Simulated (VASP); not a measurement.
# The cost of calculations on LiC3N3H3O3Cl

The system is a crystal of composition LiC3N3H3O3Cl. A run at the r²SCAN level (14 atoms, 5×5×5 k mesh) needed 8.9 min in VASP, with 1 MPI rank on an Intel Xeon Platinum 8375C (Ice Lake). Every run below took under ten minutes.

Cell: 14 atoms, space group R3m, edges of 5.452 Å, angles of 90°, 11.57 Å³ per atom. Single points with forces and stress, run with VASP 6.6.1. Settings: a 5×5×5 k mesh; no spin polarisation.

| Method | Basis | Gap (eV) | Pressure (GPa) | Largest force (eV/Å) | Wall time | Hardware | Notes |
| --- | --- | --- | --- | --- | --- | --- | --- |
| PBE | PAW (C, Cl, H, Li_sv, N, O), 520 eV | 4.69 | – | 0.408 | 92 s | 1 MPI rank, Intel Xeon Platinum 8488C (Sapphire Rapids) |  |
| r²SCAN | PAW (C, Cl, H, Li_sv, N, O), 720 eV | 5.25 | −1.1 | 0.316 | 8.9 min | 1 MPI rank, Intel Xeon Platinum 8375C (Ice Lake) | also field gradients |

No ratio is drawn from the two times, since the runs differ in hardware and settings. The time of r²SCAN includes a first step with PBE, which took 2.4 min.

Each step of the r²SCAN run was launched with `mpirun -np 1 vasp_std > vasp.out`.

Times are wall-clock times, each measured once on a host shared with other jobs, which makes it rough. Gaps are read on the k mesh, which can miss the band edges. Results belong to these settings; their convergence is not shown here.
